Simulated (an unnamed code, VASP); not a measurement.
# Rb2TiCl6 at 5 levels of theory: results, times and hardware

The system is a crystal of composition Rb2TiCl6. A run at the HSE06 level (9 atoms, 4×4×4 k mesh) took 2.4 min in the unnamed code, on 4 threads of an Intel Xeon Platinum 8488C (Sapphire Rapids).

Cell: 9 atoms, space group Fm-3m, edges of 7.078 Å, angles of 60°, 27.86 Å³ per atom. Single points with forces, stress, DOS, Bader charges, populations and fields on a grid, computed with the unnamed code. Settings: no spin polarisation. Each run used 4 threads of an Intel Xeon Platinum 8488C (Sapphire Rapids).

| Method | Basis | k mesh | Gap (eV) | Pressure (GPa) | Largest force (eV/Å) | Wall time | Notes |
| --- | --- | --- | --- | --- | --- | --- | --- |
| r²SCAN | PAW (an earlier set), 500 eV | 6×6×6 | 2.45 | 0.0 | 0.004 | 32 s | also bands on a path |
| HSE06 | PAW (an earlier set), 420 eV | 4×4×4 | 3.50 | 0.1 | 0.196 | 2.4 min | also bands on a path |
| PBE0 | PAW (an earlier set), 420 eV | 4×4×4 | 4.25 | 0.0 | 0.205 | 54 s |  |

No ratio to r²SCAN is drawn for HSE06 or PBE0, since the runs differ in settings.

Starting cell: 9 atoms, space group Fm-3m, edges of 7.002 Å, angles of 60°, 26.97 Å³ per atom. Relaxation of cell and atoms, computed with the unnamed code. Further output: fields on a grid. Settings: plane waves to 500 eV with PAW; a 4×4×4 k mesh; no spin polarisation. r²SCAN+rVV10 took 21 s on 4 threads of an Intel Xeon 6975P-C (Granite Rapids). Result: relaxed volume 26.56 Å³/atom, gap 2.41 eV.

Another cell: 9 atoms, space group Fm-3m, edges of 7.043 Å, angles of 60°, 27.45 Å³ per atom. Single point with forces and stress, run with VASP 6.6.1. Settings: plane waves to 520 eV with PAW (Cl, Rb_sv, Ti_sv); a 5×5×5 k mesh; no spin polarisation; PBE with 1 MPI rank on an AMD EPYC 9R45 (Zen 5). Result: gap 2.17 eV, pressure 1.7 GPa, largest force 0.184 eV/Å.

The HSE06 run was launched with `dft run input.yaml --threads 4 --pin off --max-ram 10240MiB --backend cpu --events-out ev --progress --plain --runs-dir out`.

Times are wall-clock times, each measured once on a host shared with other jobs, which makes it rough. The unnamed code was a development build of December 2026, and later builds may differ in speed. Gaps are read on the k mesh, which can miss the band edges. Results belong to these settings; their convergence is not shown here.
